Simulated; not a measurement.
# CHGeLiZn at 2 levels of theory: results, times and hardware

CHGeLiZn has 5 atoms, and is taken here as neutral and with spin multiplicity 1. A run at the r²SCAN-D4/def2-SVP level (91 basis functions) took 6.3 s, on 1 thread of an Intel Xeon at 2.5 GHz (Skylake/Cascade Lake). Every run below took under a minute.

Neighbour distances include: Zn–Ge 3.00 Å, Ge–C 1.77 Å, Zn–C 1.94 Å, Li–Zn 2.91 Å. Single points, run with an electronic-structure code. Hardware for each run: 1 thread of an Intel Xeon at 2.5 GHz (Skylake/Cascade Lake).

| Method | Basis | Energy (hartree) | Wall time | Notes |
| --- | --- | --- | --- | --- |
| r²SCAN-D4 | def2-SVP (91 functions) | −3901.97120 | 6.3 s | no search from other starts |
| HF | STO-3G (47 functions) | −3854.18842 | 24 s |  |

No cost ratio is given, since the runs differ in settings. A busy host probably lengthened the run of HF/STO-3G.

The r²SCAN-D4/def2-SVP run was launched with `dft run input.yaml --threads 1 --pin off --max-ram 2610MiB --events-out events.jsonl --progress --plain --runs-dir runs`.

Times are wall-clock times, each measured once on a shared host, where other jobs can slow it. The program was a development build of December 2026, and later builds may differ in speed. Unless noted, its times include a search for a lower state from other starts. Results belong to these settings; their convergence is not shown here.
